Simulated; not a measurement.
# How long does CCSD(T) take for BSi2H7O3?

BSi2H7O3 (SMILES OBO[SiH2]O[SiH3]) has 13 atoms, and is taken here as neutral and with spin multiplicity 1. A run at the CCSD(T)/def2-SVP level (127 basis functions) finished in 17 s, on 2 threads of an Intel Xeon Platinum 8375C (Ice Lake). Every run below took under a minute.

Neighbour distances include: Si–O 1.65 to 1.67 Å, B–O 1.35 to 1.37 Å, Si–H 1.49 Å, O–H 0.97 Å. Single points, run with an electronic-structure code. Hardware for each run: 2 threads of an Intel Xeon Platinum 8375C (Ice Lake).
- MP2 (def2-TZVPP, 306 functions; 14 frozen orbitals): 9.6 s; energy −832.65560 hartree, correlation energy −1.05114 hartree
- CCSD(T) (def2-SVP, 127 functions; 14 frozen orbitals): 17 s; energy −831.97800 hartree, correlation energy −0.90222 hartree

No ratio is drawn from the two times, since the runs differ in settings.

Another geometry was used too. Neighbour distances include: Si–O 1.61 to 1.63 Å, B–O 1.34 Å, Si–H 1.45 to 1.46 Å, O–H 0.96 Å. Single point, run with an electronic-structure code. Settings: def2-SVP (127 functions); no search from other starts. r²SCAN-D4 took 2.6 s on 2 threads of an Intel Xeon Platinum 8375C (Ice Lake). Result: energy −833.36403 hartree, HOMO–LUMO gap 7.21 eV.

The CCSD(T)/def2-SVP run was launched with `dft run input.yaml --threads 2 --pin off --max-ram 6090MiB --events-out events.jsonl --progress --plain --runs-dir runs`.

Each time is the wall time of a single run on a shared host, where other jobs can slow it. The program was a development build of December 2026, and later builds may differ in speed. Unless noted, its times include a search for a lower state from other starts. The results hold for the settings shown, and need not be converged.
